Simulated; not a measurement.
# How long does B3LYP take for CH2LiO?

CH2LiO has 5 atoms, and is taken here as neutral and with spin multiplicity 2. A run at the B3LYP-D4/def2-TZVPP level (109 basis functions) finished in 4.4 s, on 2 threads of an Arm Neoverse V1. Every run below took under a minute.

Neighbour distances: C–O 1.72 Å, Li–C 2.06 Å, O–H 0.96 to 0.97 Å. Single points, computed with an electronic-structure code. Settings: def2-TZVPP (109 functions); unrestricted. Hardware for each run: 2 threads of an Arm Neoverse V1.
- PBE-D4: 5.0 s; energy −121.71199 hartree
- r²SCAN-D4: 13 s; energy −121.79799 hartree
- B3LYP-D4: 4.4 s; energy −121.87692 hartree
- PBE0-D4: 4.9 s; energy −121.71215 hartree
- ωB97M-V: 22 s; energy −121.80809 hartree

No ratio to PBE-D4 is drawn for the higher levels, because of searches for a lower state. ⟨S²⟩ of the unrestricted determinant reaches 1.18, against 0.75 for a pure spin state.

The B3LYP-D4 run was launched with `dft run in.yaml --threads 2 --pin off --events-out ev --progress --plain --max-ram 4352MiB`.

Each time is the wall time of a single run on a host shared with other jobs, which makes it rough. The times of the program are those of a development build of December 2026. Unless noted, its times include a search for a lower state from other starts. The results hold for the settings shown, and need not be converged.
